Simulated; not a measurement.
# How long does CCSD(T) take for CH6GeOSn?

CH6GeOSn has 10 atoms, and is taken here as neutral and with spin multiplicity 1. A run at the CCSD(T)/def2-SVP level (116 basis functions) needed 26 s, on 2 threads of an Arm Neoverse V1. Every run below took under a minute.

Neighbour distances include: Sn–O 2.04 Å, Sn–C 2.26 Å, Ge–O 1.80 Å, Ge–H 1.55 to 1.56 Å. Single points, run with an electronic-structure code. Settings: core potential. Each run used 2 threads of an Arm Neoverse V1.

| Method | Basis | Energy (hartree) | Correlation energy (hartree) | HOMO–LUMO gap (eV) | Dipole (D) | Wall time | Notes |
| --- | --- | --- | --- | --- | --- | --- | --- |
| PBE0 | def2-TZVPD (241 functions) | −2407.92607 | – | 4.14 | 1.64 | 13 s | also forces |
| MP2 | def2-TZVPP (244 functions) | −2406.01064 | −0.99524 | – | – | 11 s | 15 frozen orbitals |
| CCSD(T) | def2-SVP (116 functions) | −2405.32384 | −0.72337 | – | – | 26 s | 15 frozen orbitals |

No ratio to PBE0/def2-TZVPD is drawn for MP2/def2-TZVPP or CCSD(T)/def2-SVP, since the runs differ in settings.

Another geometry was used too. Neighbour distances include: Sn–O 2.03 Å, Sn–C 2.27 Å, Ge–O 1.71 Å, Ge–H 1.50 Å. Single point, computed with an electronic-structure code. Settings: def2-SVP (116 functions); no search from other starts; core potential. r²SCAN-D4 took 2.2 s on 2 threads of an Arm Neoverse V1. Result: energy −2407.91142 hartree.

The CCSD(T)/def2-SVP run was launched with `dft run input.yaml --threads 2 --pin off --max-ram 4350MiB --events-out events.jsonl --progress --plain --runs-dir runs`.

Each time is the wall time of a single run on a host shared with other jobs, which makes it rough. The times of the program are those of a development build of December 2026. Unless noted, its times include a search for a lower state from other starts. Results belong to these settings; their convergence is not shown here.
